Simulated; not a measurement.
# C3H4AlGa: results and run times by method

C3H4AlGa has 9 atoms, and is taken here as neutral and with spin multiplicity 1. A run at the r²SCAN-D4/def2-SVP level (112 basis functions) finished in 7.8 s, on 2 threads of an Intel Xeon at 2.5 GHz (Skylake/Cascade Lake).

Neighbour distances include: Ga–C 2.28 to 2.36 Å, Al–C 1.96 Å, C–C 1.27 to 1.38 Å, Al–H 1.56 Å. Single points, computed with an electronic-structure code. Each one ran with 2 threads of an Intel Xeon at 2.5 GHz (Skylake/Cascade Lake).

| Method | Basis | Energy (hartree) | Wall time | Notes |
| --- | --- | --- | --- | --- |
| r²SCAN-D4 | def2-SVP (112 functions) | −2283.40647 | 7.8 s | no search from other starts |
| HF | STO-3G (46 functions) | −2254.25402 | 12 s |  |

No cost ratio is given, since the runs differ in settings. A busy host probably lengthened the run of HF/STO-3G.

The r²SCAN-D4/def2-SVP run was launched with `dft run input.yaml --threads 2 --pin off --max-ram 4350MiB --events-out events.jsonl --progress --plain --runs-dir runs`.

Times are wall-clock times, each measured once on a host shared with other jobs, which makes it rough. The times of the program are those of a development build of December 2026. Unless noted, its times include a search for a lower state from other starts. Results belong to these settings; their convergence is not shown here.
